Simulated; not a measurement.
# PtS at 2 levels of theory: results, times and hardware

The system is a crystal of composition PtS. A relaxation of cell and atoms at the r²SCAN+rVV10 level (4 atoms, 8×8×8 k mesh) needed 68 s, on 2 threads of an AMD EPYC 7R13 (Zen 3). Every run below took under five minutes.

Starting cell: 4 atoms, space group Cmcm, edges of 5.327, 5.327 and 3.409 Å, angles of 90°, 90° and 140.3°, 15.45 Å³ per atom. Relaxation of cell and atoms, run with an electronic-structure code. Settings: plane waves to 500 eV with PAW; an 8×8×8 k mesh; no spin polarisation. r²SCAN+rVV10 took 68 s on 2 threads of an AMD EPYC 7R13 (Zen 3). Result: relaxed volume 15.84 Å³/atom, no gap.

Starting cell: 4 atoms, space group Cmcm, edges of 5.480, 5.480 and 3.993 Å, angles of 90°, 90° and 141.5°, 18.67 Å³ per atom. Relaxation of cell and atoms, computed with an electronic-structure code. Settings: plane waves to 420 eV with PAW; a 6×6×6 k mesh; no spin polarisation. PBEsol took 21 s on 2 threads of an AMD EPYC 7R13 (Zen 3). Result: relaxed volume 15.45 Å³/atom, no gap.

The r²SCAN+rVV10 run was launched with `dft run input.yaml --threads 2 --pin off --max-ram 29491MiB --backend cpu --events-out ev --progress --plain --runs-dir out`.

Times are wall-clock times, each measured once on a host shared with other jobs, which makes it rough. The program was a development build of December 2026, and later builds may differ in speed. The results hold for the settings shown, and need not be converged.
